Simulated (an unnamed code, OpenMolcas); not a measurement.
# What ωB97X-V cost for C5H4O3

C5H4O3 has 12 atoms, and is taken here with a charge of −1 and with spin multiplicity 2. A run at the ωB97X-V/def2-TZVP level (272 basis functions) finished in 13 s in the unnamed code, on one NVIDIA H100 GPU and 2 threads of an AMD EPYC 7R13 (Zen 3).

Neighbour distances: C–O 1.19 to 1.39 Å, C–C 1.33 to 1.49 Å, C–H 1.08 to 1.09 Å. Single point, run with the unnamed code. Settings: def2-TZVP (272 functions); unrestricted. ωB97X-V took 13 s on one NVIDIA H100 GPU and 2 threads of an AMD EPYC 7R13 (Zen 3). Result: energy −418.68971 hartree.

Another geometry was used too. Neighbour distances: C–O 1.19 to 1.38 Å, C–C 1.34 to 1.50 Å, C–H 1.07 to 1.09 Å. Single point, computed with OpenMolcas 26.06. Settings: ANO-L-VDZP (132 functions); unrestricted; PBEsol. Result: energy −416.77441 hartree.

The highest filled level lies above zero in at least one run, where the extra charge is then held only by the finite basis.

The ωB97X-V/def2-TZVP run was launched with `dft run in.yaml --threads 2 --pin off --events-out ev --progress --plain --max-ram 32768MiB --backend cuda --devices 0, --max-vram 18GiB`.

Times are wall-clock times, each measured once on a host shared with other jobs, which makes it rough. Other jobs may have used the GPU too. The unnamed code was a development build of December 2026, and later builds may differ in speed. Unless noted, its times include a search for a lower state from other starts. The results hold for the settings shown, and need not be converged.
